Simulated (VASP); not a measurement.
# ZrN2: results and run times by method

The system is a crystal of composition ZrN2. A relaxation of cell and atoms at the r²SCAN level (3 atoms, 14×14×14 k mesh) took 31 min in VASP, with 1 MPI rank on an Intel Xeon Platinum 8481C (Sapphire Rapids).

Starting cell: 3 atoms, space group Fm-3m, edges of 3.684 Å, angles of 60°, 11.78 Å³ per atom. Relaxation of cell and atoms, run with VASP 6.6.1. Settings: plane waves to 660 eV with PAW (N, Zr_sv); a 14×14×14 k mesh; no spin polarisation. r²SCAN took 31 min with 1 MPI rank on an Intel Xeon Platinum 8481C (Sapphire Rapids). Result: relaxed volume 11.80 Å³/atom, no gap.

The time of r²SCAN includes a first relaxation with PBE, which took 7.4 min.

Another cell: 3 atoms, space group R-3m, edges of 6.001 Å, angles of 32.5°, 18.48 Å³ per atom. Single point with forces, stress and fields on a grid, run with VASP 6.6.1. Settings: plane waves to 600 eV with PAW (N, Zr_sv); a 14×14×14 k mesh; no spin polarisation. PBEsol took 25 min with 1 MPI rank on a virtual AMD Turin. Result: no gap, pressure 0.1 GPa, largest force 0.028 eV/Å.

A busy host probably lengthened the run of PBEsol.

Each step of the r²SCAN run was launched with `mpirun -np 1 vasp_std > vasp.out`.

Each time is the wall time of a single run on a host shared with other jobs, which makes it rough. The results hold for the settings shown, and need not be converged.
